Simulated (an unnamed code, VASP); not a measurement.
# LiTlS2: PBEsol and r²SCAN

The system is a crystal of composition LiTlS2. A relaxation of cell and atoms at the r²SCAN+rVV10 level (8 atoms, 6×6×2 k mesh) needed 39 s in the unnamed code, on 4 threads of an Arm Neoverse V1.

Starting cell: 8 atoms, space group P-3m1, edges of 4.049, 4.049 and 13.039 Å, angles of 90°, 90° and 120°, 23.14 Å³ per atom. Relaxation of cell and atoms, computed with the unnamed code. Further output: fields on a grid. Settings: plane waves to 500 eV with PAW; a 6×6×2 k mesh; no spin polarisation. r²SCAN+rVV10 took 39 s on 4 threads of an Arm Neoverse V1. Result: relaxed volume 23.19 Å³/atom, gap 0.36 eV.

The cell is the same as at the start above. Single point with forces and stress, computed with VASP 6.6.1. Settings: plane waves to 750 eV with PAW (Li_sv, S, Tl_d); a 6×6×2 k mesh; no spin polarisation; PBEsol with 1 MPI rank on an AMD EPYC (Zen 5). Result: no gap, pressure 0.0 GPa, largest force 0.021 eV/Å.

The r²SCAN+rVV10 run was launched with `dft run input.yaml --threads 4 --pin off --max-ram 4608MiB --backend cpu --events-out ev --progress --plain --runs-dir out`.

Each time is the wall time of a single run on a shared host, where other jobs can slow it. The unnamed code was a development build of December 2026, and later builds may differ in speed. Gaps are read on the k mesh, which can miss the band edges. Results belong to these settings; their convergence is not shown here.
